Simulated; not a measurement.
# C2H8BN: results and run times by method

C2H8BN has 12 atoms, and is taken here as neutral and with spin multiplicity 1. A run at the CCSD(T)/def2-TZVPP level (236 basis functions) needed 71 s, on 4 threads of a virtual AMD Turin. Every run below took under five minutes.

Neighbour distances include: C–N 1.45 Å, B–N 1.38 Å, C–C 1.52 Å, N–H 1.01 Å. The geometry need not be a minimum. Single points, computed with an electronic-structure code. Hardware for each run: 4 threads of a virtual AMD Turin.

| Method | Basis | Energy (hartree) | Correlation energy (hartree) | HOMO–LUMO gap (eV) | Wall time | Notes |
| --- | --- | --- | --- | --- | --- | --- |
| LDA | def2-TZVPP (236 functions) | −159.19992 | – | – | 1.4 s |  |
| PBE-D4 | def2-TZVPP (236 functions) | −160.49256 | – | – | 1.9 s |  |
| B97M-V | def2-TZVPP (236 functions) | −160.71941 | – | – | 5.5 s |  |
| r²SCAN-D4 | def2-TZVPP (236 functions) | −160.61581 | – | – | 2.5 s |  |
| HF | STO-3G (28 functions) | −157.62333 | – | – | 0.25 s |  |
| B3LYP-D4 | def2-TZVPP (236 functions) | −160.74542 | – | – | 2.0 s |  |
| PBE0-D4 | def2-TZVPP (236 functions) | −160.52050 | – | 8.10 | 1.8 s |  |
| ωB97M-V | def2-TZVPP (236 functions) | −160.62686 | – | – | 4.6 s |  |
| B2PLYP | def2-TZVPP (236 functions) | −160.56829 | – | – | 4.4 s | 4 frozen orbitals |
| MP2 | def2-QZVPP (468 functions) | −160.34337 | −0.71594 | – | 19 s | 4 frozen orbitals |
| RPA@PBE | def2-TZVPP (236 functions) | −160.72757 | −1.14657 | – | 4.8 s | 4 frozen orbitals |
| CCSD(T) | def2-TZVPP (236 functions) | −160.36344 | −0.74399 | – | 71 s | 4 frozen orbitals |

On like hardware and at like settings, B2PLYP/def2-TZVPP took about 2.3 times as long as PBE-D4/def2-TZVPP, RPA@PBE/def2-TZVPP about 2.5 times and CCSD(T)/def2-TZVPP about 37 times. No ratio to PBE-D4/def2-TZVPP is drawn for MP2/def2-QZVPP, since the runs differ in settings.

The CCSD(T)/def2-TZVPP run was launched with `dft run in.yaml --threads 4 --pin off --events-out ev --progress --plain --max-ram 9574MiB`.

Times are wall-clock times, each measured once on a host shared with other jobs, which makes it rough. The program was a development build of December 2026, and later builds may differ in speed. Unless noted, its times include a search for a lower state from other starts. The results hold for the settings shown, and need not be converged.
